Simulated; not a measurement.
# Timings for CH3AlLiN: HF and r²SCAN

CH3AlLiN (SMILES [LiH-][Al+][N]=C) has 7 atoms, and is taken here as neutral and with spin multiplicity 1. A run at the r²SCAN-D4/def2-SVP level (70 basis functions) finished in 0.97 s, on 2 threads of an Arm Neoverse V2. Every run below took under ten seconds.

Neighbour distances include: Al–N 1.78 Å, Li–Al 2.60 Å, C–N 1.25 Å, C–H 1.09 Å. Single points, computed with an electronic-structure code. Each one ran with 2 threads of an Arm Neoverse V2.

| Method | Basis | Energy (hartree) | Wall time | Notes |
| --- | --- | --- | --- | --- |
| r²SCAN-D4 | def2-SVP (70 functions) | −344.28538 | 0.97 s | no search from other starts |
| HF | STO-3G (27 functions) | −339.19358 | 0.08 s |  |

No cost ratio is given, since the runs differ in settings.

The r²SCAN-D4/def2-SVP run was launched with `dft run input.yaml --threads 2 --pin off --max-ram 4350MiB --events-out events.jsonl --progress --plain --runs-dir runs`.

Each time is the wall time of a single run on a shared host, where other jobs can slow it. The times of the program are those of a development build of December 2026. Unless noted, its times include a search for a lower state from other starts. The results hold for the settings shown, and need not be converged.
